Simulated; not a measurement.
Timings for SnSiPH7F: HF and r²SCAN

SnSiPH7F has 11 atoms, and is taken here with a charge of +1 and with spin multiplicity 1. A run at the r²SCAN-D4/def2-SVP level (111 basis functions) took 1.7 s, on 2 threads of an Intel Xeon Platinum 8375C (Ice Lake). Every run below took under ten seconds.

Neighbour distances include: Si–P 2.50 Å, Si–F 1.65 Å, Sn–H 2.04 Å, P–H 1.38 to 1.39 Å. No bond of normal length joins SiPH4F, SnH, H and H, which come within 0.87 Å. Single points, computed with an electronic-structure code. Hardware for each run: 2 threads of an Intel Xeon Platinum 8375C (Ice Lake).

Method     Basis                     Energy (hartree)  HOMO–LUMO gap (eV)  Wall time  Notes
r²SCAN-D4  def2-SVP (111 functions)  −948.54014        0.93                1.7 s      no search from other starts; core potential
HF         STO-3G (57 functions)     −6687.54671       –                   0.99 s

No ratio is drawn from the two times, since the runs differ in settings.

The r²SCAN-D4/def2-SVP run was launched with:
    dft run input.yaml --threads 2 --pin off --max-ram 4350MiB --events-out events.jsonl --progress --plain --runs-dir runs

Each time is the wall time of a single run on a host shared with other jobs, which makes it rough. The program was a development build of December 2026, and later builds may differ in speed. Unless noted, its times include a search for a lower state from other starts. Results belong to these settings; their convergence is not shown here.
